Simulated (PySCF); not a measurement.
# What WP04 and PBE0 cost for C5H10OSi2

C5H10OSi2 (SMILES CC#C[SiH]1CC[SiH2]O1) has 18 atoms, and is taken here as neutral and with spin multiplicity 1. An NMR calculation at the PBE0/pcSseg-1 level (200 basis functions) finished in 50 s in PySCF, on 1 thread of an Arm Neoverse N1. Every run below took under a minute.

Neighbour distances include: Si–O 1.68 Å, Si–C 1.83 to 1.90 Å, C–C 1.22 to 1.54 Å, Si–H 1.49 Å. NMR calculations, computed with PySCF 2.14.0 (with in-house routines). Settings: pcSseg-1 (200 functions); density fitting. Hardware for each run: 1 thread of an Arm Neoverse N1.
- PBE0 (continuum solvent, methanol): 50 s; mean C shielding 139.9 ppm, mean H shielding 28.66 ppm, HOMO–LUMO gap 7.49 eV
- WP04: 53 s; mean C shielding 129.7 ppm, mean H shielding 29.37 ppm, HOMO–LUMO gap 6.72 eV

No ratio is drawn from the two times, since the runs differ in settings.

Times are wall-clock times, each measured once on a shared host, where other jobs can slow it. Results belong to these settings; their convergence is not shown here.
